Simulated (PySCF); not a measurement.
# Timings for C5H4O2: LDA and PBE0

C5H4O2 (SMILES C#CC(=O)OC=C) has 11 atoms, and is taken here as neutral and with spin multiplicity 1. An NMR calculation at the PBE0/pcSseg-1 level (139 basis functions) finished in 17 s in PySCF, on 1 thread of an Intel Xeon Platinum 8375C (Ice Lake).

Neighbour distances: C–O 1.20 to 1.37 Å, C–C 1.20 to 1.44 Å, C–H 1.05 to 1.08 Å. NMR calculations, run with PySCF 2.14.0 (with in-house routines). Settings: density fitting. Hardware for each run: 1 thread of an Intel Xeon Platinum 8375C (Ice Lake).
- LDA (6-31G-J, 100 functions): 13 s; mean C shielding 75.7 ppm, mean H shielding 27.26 ppm, HOMO–LUMO gap 3.82 eV
- PBE0 (pcSseg-1, 139 functions; also field gradients and fields on a grid): 17 s; mean C shielding 72.9 ppm, mean H shielding 26.59 ppm, HOMO–LUMO gap 5.93 eV

No ratio is drawn from the two times, since the runs differ in settings.

Each time is the wall time of a single run on a shared host, where other jobs can slow it. The results hold for the settings shown, and need not be converged.
